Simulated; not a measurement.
# Timings for MgH3O3Cl: PBE, CCSD(T) and more

MgH3O3Cl has 8 atoms, and is taken here as neutral and with spin multiplicity 1. A run at the CCSD(T)/def2-TZVPP level (209 basis functions) finished in 1.8 min, on 4 threads of a virtual AMD Turin.

Neighbour distances: Mg–Cl 2.19 Å, Mg–O 1.83 to 2.06 Å, O–O 1.44 Å, O–H 0.95 to 1.02 Å. The geometry need not be a minimum. Single points, run with an electronic-structure code. Each run used 4 threads of a virtual AMD Turin.

| Method | Basis | Energy (hartree) | Correlation energy (hartree) | HOMO–LUMO gap (eV) | Wall time | Notes |
| --- | --- | --- | --- | --- | --- | --- |
| BLYP-D4 | def2-TZVPP (209 functions) | −887.91808 | – | – | 2.0 s |  |
| PBE-D4 | def2-TZVPP (209 functions) | −887.39222 | – | – | 1.9 s |  |
| B97M-V | def2-TZVPP (209 functions) | −887.69671 | – | – | 5.5 s |  |
| r²SCAN-D4 | def2-TZVPP (209 functions) | −887.77224 | – | – | 3.3 s |  |
| HF | STO-3G (36 functions) | −875.07629 | – | – | 0.25 s |  |
| B3LYP-D4 | def2-TZVPP (209 functions) | −887.98133 | – | – | 2.2 s |  |
| PBE0-D4 | def2-TZVPP (209 functions) | −887.43924 | – | 7.38 | 2.7 s |  |
| ωB97M-V | def2-TZVPP (209 functions) | −887.83502 | – | – | 7.5 s |  |
| B2PLYP | def2-TZVPP (209 functions) | −887.59796 | – | – | 4.7 s | 9 frozen orbitals |
| MP2 | def2-QZVPP (394 functions) | −886.89848 | −1.25444 | – | 16 s | 9 frozen orbitals |
| RPA@PBE | def2-TZVPP (209 functions) | −887.29058 | −1.73363 | – | 4.8 s | 9 frozen orbitals |
| CCSD(T) | def2-TZVPP (209 functions) | −886.80918 | −1.19852 | – | 1.8 min | 9 frozen orbitals |

On like hardware and at like settings, B2PLYP/def2-TZVPP took about 2.5 times as long as PBE-D4/def2-TZVPP, RPA@PBE/def2-TZVPP about 2.5 times and CCSD(T)/def2-TZVPP about 56 times. No ratio to PBE-D4/def2-TZVPP is drawn for MP2/def2-QZVPP, since the runs differ in settings.

The CCSD(T)/def2-TZVPP run was launched with `dft run in.yaml --threads 4 --pin off --events-out ev --progress --plain --max-ram 9574MiB`.

Each time is the wall time of a single run on a host shared with other jobs, which makes it rough. The program was a development build of December 2026, and later builds may differ in speed. Unless noted, its times include a search for a lower state from other starts. The results hold for the settings shown, and need not be converged.
